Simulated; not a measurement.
# C8H18O: results and run times by method

C8H18O (SMILES CCCCCCCCO) has 27 atoms, and is taken here as neutral and with spin multiplicity 1. A run at the CCSD(T)/def2-TZVPP level (531 basis functions) needed 1.9 min, on one NVIDIA H100 GPU and 5 threads of an AMD EPYC 7R13 (Zen 3). Every run below took under five minutes.

Neighbour distances: C–O 1.41 Å, C–C 1.52 Å, O–H 0.96 Å, C–H 1.09 to 1.10 Å. Single points, computed with an electronic-structure code. Each one ran with one NVIDIA H100 GPU and 5 threads of an AMD EPYC 7R13 (Zen 3).

| Method | Basis | Energy (hartree) | Correlation energy (hartree) | HOMO–LUMO gap (eV) | Dipole (D) | Wall time | Notes |
| --- | --- | --- | --- | --- | --- | --- | --- |
| LDA | def2-TZVPP (531 functions) | −387.52304 | – | 6.21 | – | 15 s |  |
| revPBE-D4 | def2-TZVPP (531 functions) | −391.00163 | – | 6.27 | – | 12 s |  |
| B97M-V | def2-TZVPP (531 functions) | −391.05486 | – | 6.94 | – | 15 s |  |
| r²SCAN-D4 | def2-TZVPP (531 functions) | −390.83171 | – | 7.29 | 1.53 | 12 s | also forces |
| CAM-B3LYP-D4 | def2-TZVPP (531 functions) | −390.87203 | – | 10.94 | – | 6.0 s |  |
| HSE06-D4 | def2-TZVPP (531 functions) | −390.58657 | – | 7.92 | – | 8.5 s |  |
| PBE0-D4 | def2-TZVPP (531 functions) | −390.61175 | – | 8.70 | – | 12 s |  |
| B2PLYP | def2-TZVPP (531 functions) | −390.70655 | – | – | – | 7.0 s | 9 frozen orbitals |
| MP2 | def2-QZVPP (1053 functions) | −390.20772 | −1.75289 | – | – | 16 s | 9 frozen orbitals |
| RPA@PBE | def2-TZVPP (531 functions) | −391.08513 | −2.73436 | – | – | 12 s | 9 frozen orbitals |
| CCSD(T) | def2-TZVPP (531 functions) | −390.24025 | −1.80375 | – | – | 1.9 min | 9 frozen orbitals |

No ratio to LDA/def2-TZVPP is drawn for the higher levels, because of different settings or a GPU on a shared host. A busy host probably lengthened several of these runs.

The CCSD(T)/def2-TZVPP run was launched with `dft run in.yaml --threads 5 --pin off --events-out ev --progress --plain --max-ram 66560MiB --backend cuda --devices 0, --max-vram 37GiB`.

Each time is the wall time of a single run on a shared host, where other jobs can slow it. Other jobs may have used the GPU too. The program was a development build of December 2026, and later builds may differ in speed. Unless noted, its times include a search for a lower state from other starts. The results hold for the settings shown, and need not be converged.
